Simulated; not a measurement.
How long does HSE06 take for Sn31SiO63?

The system is a supercell of composition Sn31SiO63. A run at the HSE06 level (95 atoms, 1×1×1 k mesh) needed 15 s, on one NVIDIA H100 GPU and 4 threads of an AMD EPYC 7R13 (Zen 3). Every run below took under a minute.

Cell: 95 atoms, edges of 11.626, 11.626 and 13.654 Å, angles of 54°, 54° and 71.9°, 12.71 Å³ per atom. Single points with forces, run with an electronic-structure code. Settings: no spin polarisation. Hardware for each run: one NVIDIA H100 GPU and 4 threads of an AMD EPYC 7R13 (Zen 3).

Method  Basis                         k mesh         Gap (eV)  Largest force (eV/Å)  Wall time
PBE     PAW (an earlier set), 420 eV  1×1×1 shifted  1.66      0.087                 2.4 s
r²SCAN  PAW (an earlier set), 500 eV  1×1×1          2.19      0.165                 2.4 s
HSE06   PAW (an earlier set), 420 eV  1×1×1          2.44      0.323                 15 s

No ratio to PBE is drawn for r²SCAN or HSE06, since the runs differ in settings. At one k point in this cell, the results of HSE06 may be off.

Each time is the wall time of a single run on a shared host, where other jobs can slow it. Other jobs may have used the GPU too. The times of the program are those of a development build of December 2026. Gaps lie between the cell's highest filled and lowest empty level on the k mesh. Results belong to these settings; their convergence is not shown here.
